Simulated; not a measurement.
# What B3LYP and PBE-QIDH cost for C9H16

C9H16 (SMILES C#CCCCCCCC) has 25 atoms, and is taken here as neutral and with spin multiplicity 3, which need not be its ground state. A run at the PBE-QIDH/def2-mTZVP level (219 basis functions) finished in 70 s, on 4 threads of an AMD EPYC 7R13 (Zen 3). Every run below took under five minutes.

Neighbour distances: C–C 1.20 to 1.54 Å, C–H 1.06 to 1.10 Å. Single point with forces, run with an electronic-structure code. Settings: def2-TZVP (375 functions); unrestricted. B3LYP-D4 took 4.1 min on 4 threads of an AMD EPYC (Zen 3). Result: energy −352.49122 hartree, dipole 0.97 D.

Another geometry was used too. Neighbour distances: C–C 1.20 to 1.53 Å, C–H 1.06 to 1.10 Å. Single point, run with an electronic-structure code. Settings: def2-mTZVP (219 functions); unrestricted. PBE-QIDH (9 frozen orbitals) took 70 s on 4 threads of an AMD EPYC 7R13 (Zen 3). Result: energy −351.80176 hartree.

The PBE-QIDH/def2-mTZVP run was launched with `dft run in.yaml --threads 4 --pin off --events-out ev --progress --plain --max-ram 66560MiB --backend cpu`.

Each time is the wall time of a single run on a shared host, where other jobs can slow it. The program was a development build of December 2026, and later builds may differ in speed. Unless noted, its times include a search for a lower state from other starts. Results belong to these settings; their convergence is not shown here.
